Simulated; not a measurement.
# What PBE and r²SCAN cost for Ti4Ni2Ga3

The system is a crystal of composition Ti4Ni2Ga3. A run at the r²SCAN level (18 atoms, 6×6×5 k mesh) finished in 53 s, on 6 threads of an Intel Xeon Platinum 8488C (Sapphire Rapids).

Starting cell: 9 atoms, space group P-62m, edges of 7.325, 7.325 and 2.821 Å, angles of 90°, 90° and 120°, 14.57 Å³ per atom. Relaxation of cell and atoms, run with an electronic-structure code. Further output: fields on a grid. Settings: plane waves to 420 eV with PAW; a 6×6×14 k mesh; no spin polarisation. PBE took 7.4 min on 1 thread of an Arm Neoverse V1. Result: relaxed volume 14.59 Å³/atom, no gap.

Another cell: 18 atoms, space group P-62m, edges of 6.990, 6.990 and 6.240 Å, angles of 90°, 90° and 120°, 14.67 Å³ per atom. Single point with forces, stress and fields on a grid, computed with an electronic-structure code. Settings: plane waves to 500 eV with PAW (an earlier set); a 6×6×5 k mesh; no spin polarisation. r²SCAN took 53 s on 6 threads of an Intel Xeon Platinum 8488C (Sapphire Rapids). Result: no gap, pressure 2.3 GPa, largest force 2.870 eV/Å.

The forces show that the atoms are well away from equilibrium.

The r²SCAN run was launched with `dft run input.yaml --threads 6 --pin off --max-ram 14336MiB --backend cpu --events-out ev --progress --plain --runs-dir out`.

Times are wall-clock times, each measured once on a host shared with other jobs, which makes it rough. The program was a development build of December 2026, and later builds may differ in speed. The results hold for the settings shown, and need not be converged.
